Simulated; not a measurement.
Ti2SnTe2: results and run times by method

The system is a crystal of composition Ti2SnTe2. A run at the r²SCAN level (10 atoms, 12×12×2 k mesh) finished in 2.1 min, on 1 thread of an Arm Neoverse V1.

Cell: 10 atoms, space group P6_3/mmc, edges of 3.860, 3.860 and 20.864 Å, angles of 90°, 90° and 120°, 26.93 Å³ per atom. Single points with forces and stress, computed with an electronic-structure code. Settings: no spin polarisation. Each one ran with 1 thread of an Arm Neoverse V1.

Method  Basis        k mesh   Gap (eV)  Pressure (GPa)  Largest force (eV/Å)  Wall time
PBE     PAW, 420 eV  6×6×1    none      0.1             0.010                 11 s
r²SCAN  PAW, 500 eV  12×12×2  none      −0.4            0.089                 2.1 min

No cost ratio is given, since the runs differ in settings.

The r²SCAN run was launched with:
    dft run input.yaml --threads 1 --pin off --max-ram 2560MiB --backend cpu --events-out ev --progress --plain --runs-dir out

Times are wall-clock times, each measured once on a shared host, where other jobs can slow it. The times of the program are those of a development build of December 2026. The results hold for the settings shown, and need not be converged.
